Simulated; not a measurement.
# What PBE and PBE0 cost for C4H6Br2N2Ni

C4H6Br2N2Ni has 15 atoms, and is taken here with a charge of +1 and with spin multiplicity 4, which need not be its ground state. A run at the PBE0-D4/def2-TZVP level (363 basis functions) needed 23 s, on one NVIDIA H100 GPU and 2 threads of an AMD EPYC 7R13 (Zen 3). Every run below took under a minute.

Neighbour distances: Ni–Br 2.34 Å, Ni–C 1.86 Å, C–N 1.18 to 1.41 Å, C–H 1.11 Å. Single points, computed with an electronic-structure code. Settings: def2-TZVP (363 functions); unrestricted; no search from other starts. Each run used one NVIDIA H100 GPU and 2 threads of an AMD EPYC 7R13 (Zen 3).
- PBE-D4 (started from an earlier run): 7.5 s; energy −6920.75540 hartree
- revPBE-D4 (started from an earlier run): 9.5 s; energy −6921.50795 hartree
- B97M-V (started from an earlier run): 12 s; energy −6920.80011 hartree
- r²SCAN-D4 (started from an earlier run): 9.0 s; energy −6921.88186 hartree
- PBE0-D4: 23 s; energy −6920.90055 hartree
- ωB97X-V (started from an earlier run): 17 s; energy −6921.31447 hartree

No ratio to PBE-D4 is drawn for the higher levels, because of different settings or a start from an earlier run.

The PBE0-D4 run was launched with `dft run in.yaml --threads 2 --pin off --events-out ev --progress --plain --max-ram 32768MiB --backend cuda --devices 0, --max-vram 18GiB`.

Times are wall-clock times, each measured once on a host shared with other jobs, which makes it rough. Other jobs may have used the GPU too. The program was a development build of December 2026, and later builds may differ in speed. The results hold for the settings shown, and need not be converged.
